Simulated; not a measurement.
# The cost of calculations on Mg4

The system is a wire of composition Mg4. A relaxation of the atoms and part of the cell at the r²SCAN level (4 atoms, 1×1×12 k mesh) took 7.5 min, on 2 threads of an Intel Xeon Platinum 8488C (Sapphire Rapids). Every run below took under ten minutes.

Starting cell: 4 atoms, edges of 11.900, 9.300 and 5.546 Å, angles of 90°. Relaxation of the atoms and part of the cell, run with an electronic-structure code. Further output: populations and fields on a grid. Settings: plane waves to 500 eV with PAW; a 1×1×12 k mesh; spin-polarised. r²SCAN took 7.5 min on 2 threads of an Intel Xeon Platinum 8488C (Sapphire Rapids). Result: no gap, net moment 0.84 μB.

Another structure of this composition, at the start: 4 atoms, edges of 12.000, 9.300 and 5.702 Å, angles of 90°. Relaxation of the atoms and part of the cell, computed with an electronic-structure code. Further output: populations and fields on a grid. Settings: plane waves to 420 eV with PAW; a 1×1×12 k mesh; spin-polarised. PBE took 63 s on 2 threads of an Intel Xeon Platinum 8259CL (Cascade Lake). Result: no gap, net moment 0.83 μB.

The r²SCAN run was launched with `dft run input.yaml --threads 2 --pin off --max-ram 5120MiB --backend cpu --events-out ev --progress --plain --runs-dir out`.

Times are wall-clock times, each measured once on a shared host, where other jobs can slow it. The times of the program are those of a development build of December 2026. With spin, its times can include a search for a lower state. The 1×1×12 mesh is coarse, and a denser one would cost more. Some runs may not have reached the lowest state. The results hold for the settings shown, and need not be converged.
